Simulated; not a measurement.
C15H9N: results and run times by method

C15H9N has 25 atoms, and is taken here with a charge of +1 and with spin multiplicity 2. A run at the PBE0-D4/def2-SVP level (269 basis functions) took 9.5 s, on 6 threads of an Intel Xeon 6975P-C (Granite Rapids). Every run below took under a minute.

Neighbour distances: C–N 1.32 to 1.36 Å, C–C 1.36 to 1.50 Å, C–H 1.09 to 1.10 Å. Single points, computed with an electronic-structure code. Settings: def2-SVP (269 functions); unrestricted; no search from other starts. Each one ran with 6 threads of an Intel Xeon 6975P-C (Granite Rapids).

Method   Energy (hartree)  Wall time  Notes
PBE-D4   −630.25922        4.7 s      started from an earlier run
PBE0-D4  −630.29611        9.5 s

No cost ratio is given, since the runs differ in settings.

The starting geometry is the same as above. Geometry optimisation, run with an electronic-structure code. Settings: def2-SVP (269 functions); unrestricted; no search from other starts. r²SCAN-D4 took 27 s on 6 threads of an Intel Xeon 6975P-C (Granite Rapids). Result: energy −630.65543 hartree.

The PBE0-D4 run was launched with:
    dft run in.yaml --threads 6 --pin off --events-out ev --progress --plain --max-ram 7833MiB

Times are wall-clock times, each measured once on a host shared with other jobs, which makes it rough. The times of the program are those of a development build of December 2026. Results belong to these settings; their convergence is not shown here.
